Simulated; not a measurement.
The cost of calculations on CH4LiNSi

CH4LiNSi has 8 atoms, and is taken here as neutral and with spin multiplicity 1. A run at the CCSD(T)/def2-TZVPP level (179 basis functions) took 25 s, on 2 threads of an Intel Xeon Platinum 8488C (Sapphire Rapids). Every run below took under a minute.

Neighbour distances include: Si–N 1.80 Å, Si–C 1.69 Å, Li–Si 2.46 Å, Li–N 2.06 Å. Single points, run with an electronic-structure code. Settings: def2-TZVPP (179 functions). Each one ran with 2 threads of an Intel Xeon Platinum 8488C (Sapphire Rapids).

Method     Energy (hartree)  Correlation energy (hartree)  HOMO–LUMO gap (eV)  Wall time  Notes
PBE-D4     −392.01028        –                             –                   1.4 s
r²SCAN-D4  −392.21223        –                             –                   2.5 s
B3LYP-D4   −392.33886        –                             –                   1.9 s
PBE0-D4    −392.04486        –                             4.75                1.9 s
ωB97M-V    −392.22647        –                             –                   5.5 s
CCSD(T)    −391.64094        −0.60689                      –                   25 s       7 frozen orbitals

At the same numerical settings on the same kind of machine, r²SCAN-D4 took about 1.9 times as long as PBE-D4, ωB97M-V about 4.1 times and CCSD(T) about 19 times.

The CCSD(T) run was launched with:
    dft run in.yaml --threads 2 --pin off --events-out ev --progress --plain --max-ram 4352MiB

Each time is the wall time of a single run on a host shared with other jobs, which makes it rough. The program was a development build of December 2026, and later builds may differ in speed. Unless noted, its times include a search for a lower state from other starts. The results hold for the settings shown, and need not be converged.
